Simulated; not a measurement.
# The cost of calculations on Si53Se

The system is a supercell of composition Si53Se with a charge of +2 per cell. A run at the HSE06 level (54 atoms, 1×1×1 shifted k mesh) needed 12 s, on one NVIDIA H100 GPU and 4 threads of an AMD EPYC 7R13 (Zen 3), building on an earlier run.

Cell: 54 atoms, edges of 11.603 Å, angles of 60°, 20.46 Å³ per atom. Single points with forces, computed with an electronic-structure code. Settings: no spin polarisation. Each one ran with one NVIDIA H100 GPU and 4 threads of an AMD EPYC 7R13 (Zen 3).
- PBE (plane waves to 420 eV with PAW (an earlier set); 2×2×2 shifted mesh; started from an earlier run; also populations and analysis of states): 6.2 s; gap 0.36 eV, largest force 0.010 eV/Å
- r²SCAN (plane waves to 500 eV with PAW (an earlier set); 2×2×2 shifted mesh): 6.8 s; gap 0.54 eV, largest force 0.040 eV/Å
- HSE06 (plane waves to 420 eV with PAW (an earlier set); 1×1×1 shifted mesh; started from an earlier run; also populations and analysis of states): 12 s; largest force 0.158 eV/Å

No ratio to PBE is drawn for r²SCAN or HSE06, since the runs differ in settings. At one k point in this cell, the results of HSE06 may be off.

Times are wall-clock times, each measured once on a host shared with other jobs, which makes it rough. Other jobs may have used the GPU too. The program was a development build of December 2026, and later builds may differ in speed. Gaps lie between the cell's highest filled and lowest empty level on the k mesh. Results belong to these settings; their convergence is not shown here.
